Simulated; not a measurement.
# How long does r²SCAN take for CH2BrLiSi?

CH2BrLiSi (SMILES C=[Si+][Li-][Br]) has 6 atoms, and is taken here as neutral and with spin multiplicity 3, which need not be its ground state. A run at the r²SCAN-D4/def2-SVP level (83 basis functions) took 16 s, on 1 thread of an Intel Xeon at 2.5 GHz (Skylake/Cascade Lake).

Neighbour distances: Li–Br 2.32 Å, Si–C 1.83 Å, Li–Si 2.50 Å, C–H 1.08 Å. Single points, run with an electronic-structure code. Settings: unrestricted. Each run used 1 thread of an Intel Xeon at 2.5 GHz (Skylake/Cascade Lake).

| Method | Basis | Energy (hartree) | Wall time | Notes |
| --- | --- | --- | --- | --- |
| r²SCAN-D4 | def2-SVP (83 functions) | −2909.91855 | 16 s | no search from other starts |
| HF | STO-3G (39 functions) | −2876.17516 | 10 s |  |

No cost ratio is given, since the runs differ in settings. A busy host probably lengthened the run of HF/STO-3G.

The r²SCAN-D4/def2-SVP run was launched with `dft run input.yaml --threads 1 --pin off --max-ram 2610MiB --events-out events.jsonl --progress --plain --runs-dir runs`.

Times are wall-clock times, each measured once on a host shared with other jobs, which makes it rough. The program was a development build of December 2026, and later builds may differ in speed. Unless noted, its times include a search for a lower state from other starts. The results hold for the settings shown, and need not be converged.
